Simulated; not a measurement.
# What PBE0 and CCSD(T) cost for C2FO

C2FO (SMILES [C]=C([O-])F) has 4 atoms, and is taken here with a charge of −1 and with spin multiplicity 3, which need not be its ground state. A run at the CCSD(T)/def2-TZVPPD level (154 basis functions) finished in 2.0 min, on 1 thread of an Intel Xeon at 2.5 GHz (Skylake/Cascade Lake). Every run below took under five minutes.

Neighbour distances: C–F 1.47 Å, C–O 1.22 Å, C–C 1.42 Å. Single points, run with an electronic-structure code. Settings: unrestricted. Hardware for each run: 1 thread of an Intel Xeon at 2.5 GHz (Skylake/Cascade Lake).
- PBE0 (def2-TZVPD, 154 functions; also forces): 9.9 s; energy −251.01693 hartree
- CCSD(T) (def2-TZVPPD, 154 functions; 4 frozen orbitals): 2.0 min; energy −250.83799 hartree, correlation energy −0.78893 hartree

No cost ratio is given, since the runs differ in settings.

The CCSD(T)/def2-TZVPPD run was launched with `dft run input.yaml --threads 1 --pin off --max-ram 2610MiB --events-out events.jsonl --progress --plain --runs-dir runs`.

Times are wall-clock times, each measured once on a host shared with other jobs, which makes it rough. The program was a development build of December 2026, and later builds may differ in speed. Unless noted, its times include a search for a lower state from other starts. The results hold for the settings shown, and need not be converged.
